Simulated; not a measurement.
# Al2H3I at 6 levels of theory: results, times and hardware

Al2H3I has 6 atoms, and is taken here as neutral and with spin multiplicity 1. A run at the CCSD(T)/def2-TZVPP level (176 basis functions) finished in 15 s, on 2 threads of an AMD EPYC 9B45 (Zen 5). Every run below took under a minute.

Neighbour distances: Al–I 2.66 to 2.87 Å, Al–Al 2.51 Å, Al–H 1.58 to 1.59 Å. Single points, run with an electronic-structure code. Settings: def2-TZVPP (176 functions); core potential. Hardware for each run: 2 threads of an AMD EPYC 9B45 (Zen 5).

| Method | Energy (hartree) | Correlation energy (hartree) | HOMO–LUMO gap (eV) | Wall time | Notes |
| --- | --- | --- | --- | --- | --- |
| PBE-D4 | −784.12349 | – | – | 0.75 s |  |
| r²SCAN-D4 | −784.47091 | – | – | 1.4 s |  |
| B3LYP-D4 | −784.56206 | – | – | 1.0 s |  |
| PBE0-D4 | −784.19761 | – | 4.42 | 1.1 s |  |
| ωB97M-V | −784.34848 | – | – | 3.4 s |  |
| CCSD(T) | −782.96160 | −0.67505 | – | 15 s | 14 frozen orbitals |

At the same numerical settings on the same kind of machine, ωB97M-V took about 2.4 times as long as r²SCAN-D4, and CCSD(T) about 10 times.

The CCSD(T) run was launched with `dft run in.yaml --threads 2 --pin off --events-out ev --progress --plain --max-ram 4352MiB`.

Each time is the wall time of a single run on a shared host, where other jobs can slow it. The times of the program are those of a development build of December 2026. Unless noted, its times include a search for a lower state from other starts. Results belong to these settings; their convergence is not shown here.
